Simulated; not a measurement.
# B2SiNH5 at 11 levels of theory: results, times and hardware

B2SiNH5 (SMILES BN1B[SiH2]1) has 9 atoms, and is taken here as neutral and with spin multiplicity 1. A run at the CCSD(T)/def2-TZVPP level (205 basis functions) took 58 s, on 2 threads of an Arm Neoverse V2.

Neighbour distances include: Si–N 1.78 Å, B–Si 1.93 Å, B–N 1.40 to 1.42 Å, Si–H 1.48 Å. Single points, computed with an electronic-structure code. Each run used 2 threads of an Arm Neoverse V2.

| Method | Basis | Energy (hartree) | Correlation energy (hartree) | HOMO–LUMO gap (eV) | Dipole (D) | Wall time | Notes |
| --- | --- | --- | --- | --- | --- | --- | --- |
| LDA | def2-TZVPP (205 functions) | −394.78571 | – | 3.01 | – | 1.4 s |  |
| BLYP-D4 | def2-TZVPP (205 functions) | −396.96146 | – | 3.23 | – | 2.6 s |  |
| B97M-V | def2-TZVPP (205 functions) | −396.93706 | – | 3.73 | – | 11 s |  |
| r²SCAN-D4 | def2-TZVPP (205 functions) | −396.90270 | – | 3.70 | 0.53 | 6.0 s | also forces |
| HSE06-D4 | def2-TZVPP (205 functions) | −396.72482 | – | 4.48 | – | 3.6 s |  |
| LC-ωPBE | def2-TZVPP (205 functions) | −396.82066 | – | 10.18 | – | 3.1 s |  |
| PBE0-D4 | def2-TZVPP (205 functions) | −396.73861 | – | 5.27 | – | 3.3 s |  |
| PBE-QIDH | def2-TZVPP (205 functions) | −396.63062 | – | – | – | 6.5 s | 8 frozen orbitals |
| MP2 | def2-QZVPP (391 functions) | −396.28458 | −0.55172 | – | – | 20 s | 8 frozen orbitals |
| RPA@PBE | def2-TZVPP (205 functions) | −396.59171 | −0.91793 | – | – | 6.0 s | 8 frozen orbitals |
| CCSD(T) | def2-TZVPP (205 functions) | −396.29989 | −0.58122 | – | – | 58 s | 8 frozen orbitals |

On like hardware and at like settings, PBE-QIDH/def2-TZVPP took about 4.5 times as long as LDA/def2-TZVPP, RPA@PBE/def2-TZVPP about 4.1 times and CCSD(T)/def2-TZVPP about 40 times. No ratio to LDA/def2-TZVPP is drawn for r²SCAN-D4/def2-TZVPP or MP2/def2-QZVPP, since the runs differ in settings.

The CCSD(T)/def2-TZVPP run was launched with `dft run in.yaml --threads 2 --pin off --events-out ev --progress --plain --max-ram 4352MiB`.

Times are wall-clock times, each measured once on a host shared with other jobs, which makes it rough. The times of the program are those of a development build of December 2026. Unless noted, its times include a search for a lower state from other starts. The results hold for the settings shown, and need not be converged.
